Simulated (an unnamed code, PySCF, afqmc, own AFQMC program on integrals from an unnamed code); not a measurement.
# Timings for BO: PBE, CCSDT(Q) and more

BO has 2 atoms, and is taken here with a charge of +1 and with spin multiplicity 3, which need not be its ground state. A run at the CCSDT(Q)/cc-pVTZ level (60 basis functions) finished in 41 s in the unnamed code, on 1 thread of an Arm Neoverse V2.

Neighbour distances: B–O 1.20 Å. Single points, run with the unnamed code.

| Method | Basis | Energy (hartree) | Correlation energy (hartree) | Wall time | Hardware | Notes |
| --- | --- | --- | --- | --- | --- | --- |
| PBE | cc-pVTZ (60 functions) | −99.42911 | – | 0.78 s | 1 thread, Arm Neoverse V2 | unrestricted |
| r²SCAN | cc-pVTZ (60 functions) | −99.50467 | – | 1.2 s | 1 thread, Arm Neoverse V2 | unrestricted |
| HF | cc-pVTZ (60 functions) | −99.12310 | – | 0.24 s | 1 thread, Arm Neoverse V2 | unrestricted |
| B3LYP | cc-pVTZ (60 functions) | −99.55499 | – | 0.69 s | 1 thread, Arm Neoverse V2 | unrestricted |
| PBE0 | cc-pVTZ (60 functions) | −99.43795 | – | 0.57 s | 1 thread, Arm Neoverse V2 | unrestricted |
| ωB97M-V | cc-pVTZ (60 functions) | −99.52563 | – | 3.8 s | 1 thread, Arm Neoverse V2 | unrestricted |
| B2PLYP | cc-pVTZ (60 functions) | −99.48503 | – | 0.78 s | 1 thread, Arm Neoverse V2 | 2 frozen orbitals; unrestricted |
| MP2 | 6-31G (18 functions) | −99.13888 | −0.11051 | 0.15 s | 1 thread, Arm Neoverse V1 | no frozen orbitals; restricted open-shell |
| RPA@PBE | cc-pVTZ (60 functions) | −99.49239 | −0.38637 | 1.1 s | 1 thread, Arm Neoverse V2 | 2 frozen orbitals; unrestricted |
| SC-NEVPT2(4,6) | def2-SVPD (43 functions) | −99.17956 | – | 2.0 s | 1 thread, Arm Neoverse V2 | frozen core; restricted open-shell; also forces |
| CCSD(T) | cc-pVTZ (60 functions) | −99.36037 | −0.23727 | 1.6 s | 1 thread, Arm Neoverse V2 | 2 frozen orbitals; unrestricted |
| CCSD(T) | def2-QZVPP (114 functions) | −99.38667 | −0.25407 | 2.9 s | 4 threads, Arm Neoverse V2 | 2 frozen orbitals; unrestricted |
| CCSDT | STO-3G (10 functions) | −97.87689 | −0.06926 | 0.66 s | 1 thread, Arm Neoverse V2 | no frozen orbitals; restricted open-shell; also forces |
| CCSDT(Q) | cc-pVTZ (60 functions) | −99.36137 | −0.23827 | 41 s | 1 thread, Arm Neoverse V2 | 2 frozen orbitals; unrestricted |
| CCSDTQ | cc-pVDZ (28 functions) | −99.27955 | −0.18771 | 6.5 s | 1 × NVIDIA H100 + 5 threads, AMD EPYC 7R13 (Zen 3) | 2 frozen orbitals; unrestricted |
| full CI | cc-pVDZ (28 functions) | −99.27952 | – | 3.9 s | 1 × NVIDIA H100 + 5 threads, AMD EPYC 7R13 (Zen 3) | 2 frozen orbitals; restricted open-shell |

No ratio to PBE/cc-pVTZ is drawn for the higher levels, because of different hardware or settings or searches for a lower state. CCSDT(Q)/cc-pVTZ lies 1.00 millihartree below CCSD(T)/cc-pVTZ.

The geometry is the same as above. Single point, computed with afqmc (an in-house AFQMC program). Settings: cc-pVTZ (60 functions); unrestricted; 8 correlated electrons; integrals made beforehand. AFQMC/CISD (phaseless, with the CISD trial state; statistical error 0.15 millihartree) result: energy −99.36054 hartree.

Neighbour distances: B–O 1.20 Å. Single points, computed with PySCF 2.14.0 (with in-house routines). Settings: unrestricted. Hardware for each run: 1 thread of an Arm Neoverse V2.

| Method | Basis | Energy (hartree) | Correlation energy (hartree) | Notes |
| --- | --- | --- | --- | --- |
| HF | aug-cc-pVTZ (92 functions) | −99.12434 | – | density fitting |
| B3LYP-D3(BJ) | ma-def2-TZVP (70 functions) | −99.56036 | – | density fitting |
| MP2 | aug-cc-pVTZ (92 functions) | −99.34139 | −0.21699 | 2 frozen orbitals |
| CCSD(T) | aug-cc-pVTZ (92 functions) | −99.36467 | −0.24027 | 2 frozen orbitals |

No ratio to HF/aug-cc-pVTZ is drawn for B3LYP-D3(BJ)/ma-def2-TZVP, MP2/aug-cc-pVTZ or CCSD(T)/aug-cc-pVTZ, since the runs differ in settings. MP2/aug-cc-pVTZ gives 90 % of the correlation energy of CCSD(T)/aug-cc-pVTZ.

The CCSDT(Q)/cc-pVTZ run was launched with `dft run in.yaml --threads 1 --pin off --events-out ev --progress --plain --max-ram 2393MiB`.

Each time is the wall time of a single run on a shared host, where other jobs can slow it. Other jobs may have used the GPU too. The times of the unnamed code are those of a development build of December 2026. Unless noted, its times include a search for a lower state from other starts. The results hold for the settings shown, and need not be converged.
